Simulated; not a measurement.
# The cost of calculations on C4H6BrClSi

C4H6BrClSi (SMILES Cl[SiH2]C#CCCBr) has 13 atoms, and is taken here as neutral and with spin multiplicity 1. A run at the r²SCAN-D4/def2-SVP level (154 basis functions) needed 2.1 s, on 4 threads of an Arm Neoverse V2.

Neighbour distances include: C–Br 1.96 Å, Si–Cl 2.03 Å, Si–C 1.85 Å, C–C 1.20 to 1.52 Å. Single points, run with an electronic-structure code. Hardware for each run: 4 threads of an Arm Neoverse V2.

| Method | Basis | Energy (hartree) | Wall time | Notes |
| --- | --- | --- | --- | --- |
| r²SCAN-D4 | def2-SVP (154 functions) | −3479.05900 | 2.1 s | no search from other starts |
| HF | STO-3G (62 functions) | −3437.97235 | 0.26 s |  |

No cost ratio is given, since the runs differ in settings.

The r²SCAN-D4/def2-SVP run was launched with `dft run input.yaml --threads 4 --pin off --max-ram 7830MiB --events-out events.jsonl --progress --plain --runs-dir runs`.

Times are wall-clock times, each measured once on a host shared with other jobs, which makes it rough. The program was a development build of December 2026, and later builds may differ in speed. Unless noted, its times include a search for a lower state from other starts. The results hold for the settings shown, and need not be converged.
